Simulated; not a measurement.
What PBE and r²SCAN cost for CdZn3Se4

The system is a crystal of composition CdZn3Se4. A run at the r²SCAN level (16 atoms, 4×4×4 k mesh) needed 3.1 min, on 1 thread of an Intel Xeon 6975P-C (Granite Rapids). Every run below took under ten minutes.

Starting cell: 16 atoms, space group Pmn2_1, edges of 8.287, 7.137 and 6.770 Å, angles of 90°, 25.02 Å³ per atom. Relaxation of cell and atoms, run with an electronic-structure code. Settings: plane waves to 420 eV with PAW; a 4×4×4 k mesh; no spin polarisation. PBE took 6.6 min on 1 thread of an Intel Xeon 6975P-C (Granite Rapids). Result: relaxed volume 24.99 Å³/atom, gap 0.96 eV.

Another cell: 16 atoms, space group Pmn2_1, edges of 8.258, 7.147 and 6.773 Å, angles of 90°, 24.99 Å³ per atom. Single point with forces and stress, computed with an electronic-structure code. Settings: plane waves to 500 eV with PAW; a 4×4×4 k mesh; no spin polarisation. r²SCAN took 3.1 min on 1 thread of an Intel Xeon 6975P-C (Granite Rapids). Result: gap 1.51 eV, pressure −1.9 GPa, largest force 0.029 eV/Å.

The r²SCAN run was launched with:
    dft run input.yaml --threads 1 --pin off --max-ram 2560MiB --backend cpu --events-out ev --progress --plain --runs-dir out

Times are wall-clock times, each measured once on a shared host, where other jobs can slow it. The times of the program are those of a development build of December 2026. Gaps are read on the k mesh, which can miss the band edges. The results hold for the settings shown, and need not be converged.
